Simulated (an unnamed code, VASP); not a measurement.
# The cost of calculations on MnSi2

The system is a crystal of composition MnSi2. A run at the r²SCAN level (3 atoms, 6×6×5 k mesh) took 5.0 s in the unnamed code, on 1 thread of an Arm Neoverse V1.

Starting cell: 3 atoms, space group P6/mmm, edges of 3.929, 3.929 and 2.833 Å, angles of 90°, 90° and 120°, 12.62 Å³ per atom. Relaxation of cell and atoms, run with VASP 6.6.1. Further output: populations. Settings: plane waves to 500 eV with PAW (Mn_pv, Si); a 6×6×6 k mesh; spin-polarised; PBE. Result: relaxed volume 12.89 Å³/atom, no gap, net moment 2.26 μB.

Another cell: 3 atoms, space group P6/mmm, edges of 3.496, 3.496 and 3.784 Å, angles of 90°, 90° and 120°, 13.35 Å³ per atom. Single point with forces and stress, computed with the unnamed code. Settings: plane waves to 500 eV with PAW; a 6×6×5 k mesh; no spin polarisation. r²SCAN took 5.0 s on 1 thread of an Arm Neoverse V1. Result: no gap, pressure 27.0 GPa.

The r²SCAN run was launched with `dft run input.yaml --threads 1 --pin off --max-ram 2560MiB --backend cpu --events-out ev --progress --plain --runs-dir out`.

Times are wall-clock times, each measured once on a shared host, where other jobs can slow it. The unnamed code was a development build of December 2026, and later builds may differ in speed. Results belong to these settings; their convergence is not shown here.
